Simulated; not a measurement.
# Timings for Ga3Si: PBEsol and r²SCAN

The system is a crystal of composition Ga3Si. A relaxation of cell and atoms at the r²SCAN level (4 atoms, 16×16×16 k mesh) took 15 min, on 1 thread of an Arm Neoverse V1.

Starting cell: 4 atoms, space group I4/mmm, edges of 5.245 Å, angles of 136.3°, 136.3° and 63.6°, 17.01 Å³ per atom. Relaxation of cell and atoms, run with an electronic-structure code. Settings: plane waves to 500 eV with PAW; a 16×16×16 k mesh; no spin polarisation. r²SCAN took 15 min on 1 thread of an Arm Neoverse V1. Result: relaxed volume 17.30 Å³/atom, no gap.

Starting cell: 4 atoms, space group I4/mmm, edges of 5.216 Å, angles of 136.1°, 136.1° and 63.9°, 16.84 Å³ per atom. Relaxation of cell and atoms, run with an electronic-structure code. Settings: plane waves to 420 eV with PAW; a 16×16×16 k mesh; no spin polarisation. PBEsol took 2.6 min on 1 thread of an Arm Neoverse V1. Result: relaxed volume 16.97 Å³/atom, no gap.

The r²SCAN run was launched with `dft run input.yaml --threads 1 --pin off --max-ram 2560MiB --backend cpu --events-out ev --progress --plain --runs-dir out`.

Each time is the wall time of a single run on a host shared with other jobs, which makes it rough. The program was a development build of December 2026, and later builds may differ in speed. The results hold for the settings shown, and need not be converged.
